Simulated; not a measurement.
# Timings for CH6Ge: PBE, CCSD(T) and more

CH6Ge has 8 atoms, and is taken here as neutral and with spin multiplicity 1. A run at the CCSD(T)/def2-TZVPP level (163 basis functions) took 36 s, on 2 threads of an Arm Neoverse V1. Every run below took under a minute.

Neighbour distances: Ge–H 1.59 to 1.60 Å, C–H 1.09 to 1.10 Å. No bond of normal length joins GeH2 and CH4, which come within 2.21 Å. Single points, computed with an electronic-structure code. Each run used 2 threads of an Arm Neoverse V1.

| Method | Basis | Energy (hartree) | Correlation energy (hartree) | HOMO–LUMO gap (eV) | Wall time | Notes |
| --- | --- | --- | --- | --- | --- | --- |
| BLYP-D4 | def2-TZVPP (163 functions) | −2118.71402 | – | – | 1.6 s |  |
| PBE-D4 | def2-TZVPP (163 functions) | −2118.29619 | – | – | 1.5 s |  |
| B97M-V | def2-TZVPP (163 functions) | −2118.28965 | – | – | 8.5 s |  |
| r²SCAN-D4 | def2-TZVPP (163 functions) | −2118.63498 | – | – | 3.4 s |  |
| B3LYP-D4 | def2-TZVPP (163 functions) | −2118.74395 | – | – | 2.1 s |  |
| PBE0-D4 | def2-TZVPP (163 functions) | −2118.35951 | – | 4.46 | 2.1 s |  |
| ωB97M-V | def2-TZVPP (163 functions) | −2118.51853 | – | – | 7.5 s |  |
| PBE-QIDH | def2-TZVPP (163 functions) | −2118.01960 | – | – | 4.0 s | 10 frozen orbitals |
| MP2 | def2-QZVPP (326 functions) | −2117.45392 | −0.72318 | – | 16 s | 10 frozen orbitals |
| RPA@PBE | def2-TZVPP (163 functions) | −2117.42180 | −0.77278 | – | 3.5 s | 10 frozen orbitals |
| CCSD(T) | def2-TZVPP (163 functions) | −2117.18262 | −0.49655 | – | 36 s | 10 frozen orbitals |

On like hardware and at like settings, PBE-QIDH/def2-TZVPP took about 2.7 times as long as PBE-D4/def2-TZVPP, RPA@PBE/def2-TZVPP about 2.3 times and CCSD(T)/def2-TZVPP about 24 times. No ratio to PBE-D4/def2-TZVPP is drawn for MP2/def2-QZVPP, since the runs differ in settings.

The CCSD(T)/def2-TZVPP run was launched with `dft run in.yaml --threads 2 --pin off --events-out ev --progress --plain --max-ram 4352MiB`.

Times are wall-clock times, each measured once on a shared host, where other jobs can slow it. The program was a development build of December 2026, and later builds may differ in speed. Unless noted, its times include a search for a lower state from other starts. The results hold for the settings shown, and need not be converged.
